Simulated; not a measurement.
# In2Sn: results and run times by method

In2Sn has 3 atoms, and is taken here with a charge of −1 and with spin multiplicity 2. A run at the PBE0-D4/def2-TZVPD level (168 basis functions) finished in 14 s, on 4 threads of an Arm Neoverse V2, building on an earlier run. Every run below took under a minute.

Neighbour distances: In–Sn 3.01 Å. Single points, computed with an electronic-structure code. Settings: def2-TZVPD (168 functions); unrestricted; no search from other starts; core potential; started from an earlier run. Each run used 4 threads of an Arm Neoverse V2.

| Method | Energy (hartree) | Wall time |
| --- | --- | --- |
| PBE-D4 | −594.68605 | 7.5 s |
| r²SCAN-D4 | −594.88664 | 21 s |
| PBE0-D4 | −594.67653 | 14 s |

No ratio to PBE-D4 is drawn for r²SCAN-D4 or PBE0-D4, because of a start from an earlier run. The highest filled level lies above zero in at least one run, where the extra charge is then held only by the finite basis.

The PBE0-D4 run was launched with `dft run in.yaml --threads 4 --pin off --events-out ev --progress --plain --max-ram 3916MiB`.

Times are wall-clock times, each measured once on a host shared with other jobs, which makes it rough. The program was a development build of December 2026, and later builds may differ in speed. Results belong to these settings; their convergence is not shown here.
